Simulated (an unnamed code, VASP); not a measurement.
# How long does r²SCAN take for Ir2Pb?

The system is a crystal of composition Ir2Pb. A relaxation of cell and atoms at the r²SCAN level (6 atoms, 6×6×6 k mesh) finished in 55 s in the unnamed code, on 1 thread of an Arm Neoverse V2.

Starting cell: 6 atoms, space group Fd-3m, edges of 4.993 Å, angles of 60°, 14.67 Å³ per atom. Relaxation of cell and atoms, run with the unnamed code. Settings: plane waves to 500 eV with PAW; a 6×6×6 k mesh; no spin polarisation. r²SCAN took 55 s on 1 thread of an Arm Neoverse V2. Result: relaxed volume 18.42 Å³/atom, no gap.

Starting cell: 6 atoms, space group Fd-3m, edges of 5.423 Å, angles of 60°, 18.79 Å³ per atom. Relaxation of cell and atoms, run with VASP 6.6.1. Settings: plane waves to 500 eV with PAW (Ir, Pb_d); an 8×8×8 k mesh; no spin polarisation; PBE. Result: relaxed volume 18.83 Å³/atom, no gap.

The r²SCAN run was launched with `dft run input.yaml --threads 1 --pin off --max-ram 2560MiB --backend cpu --events-out ev --progress --plain --runs-dir out`.

Times are wall-clock times, each measured once on a host shared with other jobs, which makes it rough. The times of the unnamed code are those of a development build of December 2026. The results hold for the settings shown, and need not be converged.
